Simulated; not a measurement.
# ZnGa4O2: results and run times by method

The system is a crystal of composition ZnGa4O2. A run at the r²SCAN level (7 atoms, 12×12×2 k mesh) took 80 s, on 1 thread of an Intel Xeon at 2.5 GHz (Skylake/Cascade Lake). Every run below took under five minutes.

Cell: 7 atoms, space group P-3m1, edges of 2.996, 2.996 and 15.818 Å, angles of 90°, 90° and 120°, 17.56 Å³ per atom. Single points with forces and stress, run with an electronic-structure code. Settings: a 12×12×2 k mesh; no spin polarisation. Hardware for each run: 1 thread of an Intel Xeon at 2.5 GHz (Skylake/Cascade Lake).

| Method | Basis | Gap (eV) | Pressure (GPa) | Largest force (eV/Å) | Wall time |
| --- | --- | --- | --- | --- | --- |
| PBE | PAW, 420 eV | none | 0.0 | 0.019 | 36 s |
| r²SCAN | PAW, 500 eV | none | −4.0 | 0.519 | 80 s |

No ratio is drawn from the two times, since the runs differ in settings.

The r²SCAN run was launched with `dft run input.yaml --threads 1 --pin off --max-ram 2560MiB --backend cpu --events-out ev --progress --plain --runs-dir out`.

Times are wall-clock times, each measured once on a shared host, where other jobs can slow it. The times of the program are those of a development build of December 2026. Results belong to these settings; their convergence is not shown here.
